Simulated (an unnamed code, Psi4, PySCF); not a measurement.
How long does CCSD(T) take for GeF4?

GeF4 (SMILES [F][Ge]([F])([F])[F]) has 5 atoms, and is taken here as neutral and with spin multiplicity 1. A run at the CCSD(T)/def2-TZVPP level (172 basis functions) needed 6.0 s in the unnamed code, on 4 threads of an Intel Xeon 6975P-C (Granite Rapids).

Neighbour distances: Ge–F 1.69 Å. Single points, computed with the unnamed code.

Method     Basis                       Energy (hartree)  Correlation energy (hartree)  HOMO–LUMO gap (eV)  Wall time  Hardware                                            Notes
BLYP-D4    def2-TZVPP (172 functions)  −2476.75160       –                             7.53                0.55 s     4 threads, Intel Xeon 6975P-C (Granite Rapids)
revPBE-D4  def2-TZVPP (172 functions)  −2476.41629       –                             7.69                0.55 s     4 threads, Intel Xeon 6975P-C (Granite Rapids)
B97M-V     def2-TZVPP (172 functions)  −2476.18182       –                             8.62                1.6 s      4 threads, Intel Xeon 6975P-C (Granite Rapids)
r²SCAN-D4  def2-TZVPP (172 functions)  −2476.54813       –                             8.56                1.1 s      4 threads, Intel Xeon 6975P-C (Granite Rapids)      also forces
HF         def2-SVP (88 functions)     −2472.67636       –                             20.96               2.2 s      1 thread, Arm Neoverse V2
BHLYP-D4   def2-TZVPP (172 functions)  −2476.55509       –                             14.22               0.80 s     4 threads, Intel Xeon 6975P-C (Granite Rapids)
HSE06-D4   def2-TZVPP (172 functions)  −2476.05894       –                             10.17               0.90 s     4 threads, Intel Xeon 6975P-C (Granite Rapids)
PBE0-D4    def2-TZVPP (172 functions)  −2476.07364       –                             10.96               0.80 s     4 threads, Intel Xeon 6975P-C (Granite Rapids)
B2PLYP     def2-TZVPP (172 functions)  −2476.14729       –                             –                   1.4 s      4 threads, Intel Xeon 6975P-C (Granite Rapids)      13 frozen orbitals
MP2        def2-QZVPP                  −2475.12907       −1.59650                      –                   4.6 s      4 threads, Intel Xeon 6975P-C (Granite Rapids)      13 frozen orbitals
RPA@PBE    def2-TZVPP (172 functions)  −2475.19984       −1.81785                      –                   1.2 s      4 threads, Intel Xeon 6975P-C (Granite Rapids)      13 frozen orbitals
CCSD(T)    def2-TZVPP (172 functions)  −2474.73562       −1.26561                      –                   6.0 s      4 threads, Intel Xeon 6975P-C (Granite Rapids)      13 frozen orbitals
CCSD(T)    def2-QZVPP                  −2475.14255       −1.60998                      –                   9.0 s      1 × NVIDIA H100 + 2 threads, AMD EPYC 7R13 (Zen 3)  13 frozen orbitals
CCSDT      STO-3G (38 functions)       −2444.07554       −0.12006                      –                   1.3 s      1 thread, Arm Neoverse V2                           13 frozen orbitals
CCSDT(Q)   STO-3G (38 functions)       −2444.07604       −0.12055                      –                   1.7 s      1 thread, Arm Neoverse V2                           13 frozen orbitals
CCSDTQ     STO-3G (38 functions)       −2444.07596       −0.12048                      –                   96 s       1 thread, Arm Neoverse V2                           13 frozen orbitals

At the same numerical settings on the same kind of machine, B2PLYP/def2-TZVPP took about 0.87 times as long as B97M-V/def2-TZVPP, RPA@PBE/def2-TZVPP about 0.78 times and CCSD(T)/def2-TZVPP about 3.8 times. A ratio under one can come from fewer iterations or a quieter host. No ratio to B97M-V/def2-TZVPP is drawn for the other higher levels, because of different hardware or settings or a very short run. MP2/def2-QZVPP gives 99 % of the correlation energy of CCSD(T)/def2-QZVPP.

The geometry is the same as above. Single points, computed with Psi4 1.11. Settings: def2-SVP (88 functions).

Method   Energy (hartree)  Correlation energy (hartree)  HOMO–LUMO gap (eV)  Hardware                                        Notes
SVWN5    −2470.27727       –                             7.35                1 thread, AMD EPYC 7R43 (Zen 3)
TPSS     −2475.93131       –                             7.79                1 thread, AMD EPYC 7R43 (Zen 3)
HF       −2472.67597       –                             20.96               1 thread, Intel Xeon 6975P-C (Granite Rapids)   density fitting
ωB97M-V  −2475.72797       –                             15.55               1 thread, AMD EPYC 7R43 (Zen 3)
B2PLYP   −2475.27914       –                             –                   1 thread, AMD EPYC 7R43 (Zen 3)                 13 frozen orbitals; density fitting for correlation
MP2      −2473.64297       −0.96660                      –                   1 thread, Intel Xeon 6975P-C (Granite Rapids)   13 frozen orbitals
MP3      −2473.61699       −0.94062                      –                   1 thread, Intel Xeon 6975P-C (Granite Rapids)   13 frozen orbitals
CCSD(T)  −2473.65373       −0.97736                      –                   1 thread, Intel Xeon Platinum 8375C (Ice Lake)  13 frozen orbitals

MP2 gives 99 % of the correlation energy of CCSD(T).

Another geometry was used too. Neighbour distances: Ge–F 1.70 Å. Single points, run with the unnamed code.

Method   Basis                       Energy (hartree)  Wall time  Hardware                                            Notes
PBE-D4   def2-TZVPP (172 functions)  −2476.02666       1.9 s      2 threads, AMD EPYC 7R13 (Zen 3)                    also forces
ωB97M-V  def2-QZVPP                  −2476.57727       7.1 s      1 × NVIDIA H100 + 2 threads, AMD EPYC 7R13 (Zen 3)  also forces
MP2      def2-QZVPP                  −2474.73408       4.3 s      1 × NVIDIA H100 + 2 threads, AMD EPYC 7R13 (Zen 3)

No ratio to PBE-D4/def2-TZVPP is drawn for ωB97M-V/def2-QZVPP or MP2/def2-QZVPP, since the runs differ in hardware and settings.

Neighbour distances: Ge–F 1.69 Å. Single points, run with PySCF 2.14.0. Hardware for each run: 1 thread of an Intel Xeon at 2.5 GHz (Skylake/Cascade Lake).

Method   Basis                        Energy (hartree)  Correlation energy (hartree)  HOMO–LUMO gap (eV)  Notes
PBE      cc-pVTZ (163 functions)      −2476.03413       –                             7.57                also forces
HF       def2-SVP (88 functions)      −2472.67636       –                             20.96               also forces
PBE0     def2-SVP (88 functions)      −2475.29570       –                             10.86               also forces
B2PLYP   aug-cc-pVDZ (128 functions)  −2475.88542       –                             –                   13 frozen orbitals
CCSD(T)  3-21G (58 functions)         −2461.69903       −0.53075                      –                   13 frozen orbitals

The CCSD(T)/def2-TZVPP run was launched with:
    dft run in.yaml --threads 4 --pin off --events-out ev --progress --plain --max-ram 10444MiB

Times are wall-clock times, each measured once on a shared host, where other jobs can slow it. Other jobs may have used the GPU too. The times of the unnamed code are those of a development build of December 2026. Unless noted, its times include a search for a lower state from other starts. The results hold for the settings shown, and need not be converged.
